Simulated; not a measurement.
# The cost of calculations on C13H15BF2N2

C13H15BF2N2 has 33 atoms, and is taken here with a charge of −1 and with spin multiplicity 2. A run at the B3LYP-D4/def2-TZVP level (648 basis functions) needed 5.5 s, on one NVIDIA H100 GPU and 2 threads of an AMD EPYC 7R13 (Zen 3), building on an earlier run. Every run below took under ten seconds.

Neighbour distances include: B–F 1.40 Å, C–N 1.36 to 1.40 Å, C–C 1.40 to 1.50 Å, B–N 1.57 Å. Single points, run with an electronic-structure code. Settings: def2-TZVP (648 functions); unrestricted; no search from other starts; density fitting. Each one ran with one NVIDIA H100 GPU and 2 threads of an AMD EPYC 7R13 (Zen 3).

| Method | Energy (hartree) | Wall time | Notes |
| --- | --- | --- | --- |
| PBE-D4 | −838.05610 | 5.5 s | started from an earlier run |
| B3LYP-D4 | −839.10384 | 5.5 s | started from an earlier run |
| PBE0-D4 | −838.11379 | 8.0 s |  |

No ratio to PBE-D4 is drawn for B3LYP-D4 or PBE0-D4, because of different settings or a start from an earlier run. The highest filled level lies above zero in at least one run, where the extra charge is then held only by the finite basis.

The B3LYP-D4 run was launched with `dft run in.yaml --threads 2 --pin off --events-out ev --progress --plain --max-ram 31744MiB --backend cuda --devices 0, --max-vram 18GiB`.

Times are wall-clock times, each measured once on a host shared with other jobs, which makes it rough. Other jobs may have used the GPU too. The times of the program are those of a development build of December 2026. Results belong to these settings; their convergence is not shown here.
